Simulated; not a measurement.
# What PBE and HSE06 cost for GeSi2

The system is a crystal of composition GeSi2. A run at the HSE06 level (6 atoms, 6×6×2 k mesh) finished in 31 s, on 4 threads of an Arm Neoverse V2. Every run below took under five minutes.

Cell: 6 atoms, space group P3m1, edges of 3.897, 3.897 and 9.543 Å, angles of 90°, 90° and 120°, 20.92 Å³ per atom. Single points with forces and stress, computed with an electronic-structure code. Settings: no spin polarisation.

| Method | Basis | k mesh | Gap (eV) | Pressure (GPa) | Largest force (eV/Å) | Wall time | Hardware | Notes |
| --- | --- | --- | --- | --- | --- | --- | --- | --- |
| PBE | PAW, 420 eV | 12×12×4 | 0.58 | 2.0 | 0.076 | 12 s | 2 threads, Arm Neoverse V2 | also bands on a path |
| PBEsol | PAW, 420 eV | 6×6×2 | 0.51 | −0.3 | 0.031 | 1.1 s | 4 threads, Arm Neoverse V2 |  |
| r²SCAN | PAW, 500 eV | 6×6×2 | 0.83 | 0.0 | 0.005 | 5.8 s | 2 threads, Arm Neoverse V2 |  |
| HSE06 | PAW, 420 eV | 6×6×2 | 1.17 | 0.1 | 0.030 | 31 s | 4 threads, Arm Neoverse V2 |  |
| PBE0 | PAW, 420 eV | 6×6×2 | 1.81 | −0.1 | 0.025 | 1.7 min | 4 threads, Arm Neoverse V1 | also bands on a path |

At the same numerical settings on the same kind of machine, HSE06 took about 28 times as long as PBEsol. No ratio to PBEsol is drawn for r²SCAN or PBE0, since the runs differ in hardware and settings. From PBEsol to HSE06 the gap goes from 0.51 to 1.17 eV.

Starting cell: 6 atoms, space group P3m1, edges of 3.928, 3.928 and 9.620 Å, angles of 90°, 90° and 120°, 21.43 Å³ per atom. Relaxation of cell and atoms, computed with an electronic-structure code. Settings: plane waves to 500 eV with PAW; a 12×12×4 k mesh; no spin polarisation. r²SCAN took 55 s on 4 threads of an Arm Neoverse V1. Result: relaxed volume 20.92 Å³/atom, gap 0.78 eV.

The HSE06 run was launched with `dft run input.yaml --threads 4 --pin off --max-ram 4608MiB --backend cpu --events-out ev --progress --plain --runs-dir out`.

Each time is the wall time of a single run on a shared host, where other jobs can slow it. The program was a development build of December 2026, and later builds may differ in speed. Gaps are read on the k mesh, which can miss the band edges. Results belong to these settings; their convergence is not shown here.
